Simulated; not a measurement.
# Timings for CH4GaO2: PBE0 and CCSD(T)

CH4GaO2 has 8 atoms, and is taken here with a charge of +1 and with spin multiplicity 1. A run at the CCSD(T)/def2-TZVP level (165 basis functions) finished in 50 s, on 2 threads of an Arm Neoverse V2. Every run below took under a minute.

Neighbour distances: Ga–O 2.33 Å, C–O 1.40 Å, O–H 0.97 Å, C–H 1.10 Å. Single points, computed with an electronic-structure code. Each run used 2 threads of an Arm Neoverse V2.
- PBE0 (def2-TZVPD, 207 functions; also forces): 6.0 s; energy −2115.21135 hartree, HOMO–LUMO gap 7.03 eV
- CCSD(T) (def2-TZVP, 165 functions; 12 frozen orbitals): 50 s; energy −2113.92825 hartree, correlation energy −0.87220 hartree

No cost ratio is given, since the runs differ in settings.

The CCSD(T)/def2-TZVP run was launched with `dft run input.yaml --threads 2 --pin off --max-ram 4350MiB --events-out events.jsonl --progress --plain --runs-dir runs`.

Each time is the wall time of a single run on a shared host, where other jobs can slow it. The program was a development build of December 2026, and later builds may differ in speed. Unless noted, its times include a search for a lower state from other starts. Results belong to these settings; their convergence is not shown here.
